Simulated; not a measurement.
# Ru7B3: results and run times by method

The system is a crystal of composition Ru7B3. A relaxation of cell and atoms at the r²SCAN level (20 atoms, 5×5×7 k mesh) finished in 92 s, on 6 threads of an Intel Xeon 6975P-C (Granite Rapids). Every run below took under ten minutes.

Starting cell: 20 atoms, space group P6_3mc, edges of 7.467, 7.467 and 4.710 Å, angles of 90°, 90° and 120°, 11.37 Å³ per atom. Relaxations of cell and atoms, computed with an electronic-structure code. Settings: no spin polarisation.

| Method | Basis | k mesh | Relaxed volume (Å³/atom) | Gap (eV) | Wall time | Hardware |
| --- | --- | --- | --- | --- | --- | --- |
| PBE | PAW, 420 eV | 6×6×8 | 11.53 | none | 98 s | 4 threads, Intel Xeon 6975P-C (Granite Rapids) |
| PBEsol | PAW, 600 eV | 6×6×8 | 11.18 | none | 8.4 min | 4 threads, Intel Xeon Platinum 8175M (Skylake) |
| r²SCAN | PAW (an earlier set), 500 eV | 5×5×7 | 11.36 | none | 92 s | 6 threads, Intel Xeon 6975P-C (Granite Rapids) |

No ratio to PBE is drawn for r²SCAN, since the runs differ in hardware and settings.

The r²SCAN run was launched with `dft run input.yaml --threads 6 --pin off --max-ram 14336MiB --backend cpu --events-out ev --progress --plain --runs-dir out`.

Times are wall-clock times, each measured once on a shared host, where other jobs can slow it. The times of the program are those of a development build of December 2026. Results belong to these settings; their convergence is not shown here.
